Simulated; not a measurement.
# Timings for CHBeN: r²SCAN, CCSD(T) and more

CHBeN (SMILES [BeH][C]#N) has 4 atoms, and is taken here as neutral and with spin multiplicity 1. A run at the CCSD(T)/def2-TZVPP level (95 basis functions) took 7.8 s, on 1 thread of an Intel Xeon at 2.5 GHz (Skylake/Cascade Lake).

Neighbour distances: C–N 1.18 Å, Be–C 1.66 Å, Be–H 1.32 Å. Single points, computed with an electronic-structure code. Each one ran with 1 thread of an Intel Xeon at 2.5 GHz (Skylake/Cascade Lake).
- PBE0 (def2-TZVPD, 105 functions; also forces): 3.9 s; energy −108.07437 hartree, HOMO–LUMO gap 7.98 eV, dipole 2.59 D
- CCSD(T) (def2-TZVPP, 95 functions; 2 frozen orbitals): 7.8 s; energy −108.00729 hartree, correlation energy −0.43931 hartree

No cost ratio is given, since the runs differ in settings.

Another geometry was used too. Neighbour distances: C–N 1.15 Å, Be–C 1.69 Å, Be–H 1.27 Å. Single point, computed with an electronic-structure code. Settings: def2-SVP (42 functions); no search from other starts. r²SCAN-D4 took 2.0 s on 1 thread of an Intel Xeon at 2.5 GHz (Skylake/Cascade Lake). Result: energy −108.02265 hartree.

The CCSD(T)/def2-TZVPP run was launched with `dft run input.yaml --threads 1 --pin off --max-ram 2610MiB --events-out events.jsonl --progress --plain --runs-dir runs`.

Times are wall-clock times, each measured once on a host shared with other jobs, which makes it rough. The times of the program are those of a development build of December 2026. Unless noted, its times include a search for a lower state from other starts. The results hold for the settings shown, and need not be converged.
